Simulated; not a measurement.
# How long does PBE0 take for C2H6F2Ge?

C2H6F2Ge has 11 atoms, and is taken here with a charge of −1 and with spin multiplicity 2. A run at the PBE0-D4/def2-TZVPD level (262 basis functions) took 18 s, on 4 threads of an Intel Xeon at 2.7 GHz. Every run below took under a minute.

Neighbour distances: Ge–F 1.74 Å, Ge–C 1.93 Å, C–H 1.10 Å. Single points, run with an electronic-structure code. Settings: def2-TZVPD (262 functions); unrestricted; no search from other starts. Each one ran with 4 threads of an Intel Xeon at 2.7 GHz.

| Method | Energy (hartree) | Wall time | Notes |
| --- | --- | --- | --- |
| PBE-D4 | −2356.10547 | 7.5 s | started from an earlier run |
| PBE0-D4 | −2356.16715 | 18 s |  |
| r²SCAN0-D4 | −2356.52077 | 19 s | started from an earlier run |

No ratio to PBE-D4 is drawn for PBE0-D4 or r²SCAN0-D4, because of different settings or a start from an earlier run. The highest filled level lies above zero in at least one run, where the extra charge is then held only by the finite basis.

The PBE0-D4 run was launched with `dft run in.yaml --threads 4 --pin off --events-out ev --progress --plain --max-ram 4787MiB`.

Times are wall-clock times, each measured once on a shared host, where other jobs can slow it. The program was a development build of December 2026, and later builds may differ in speed. The results hold for the settings shown, and need not be converged.
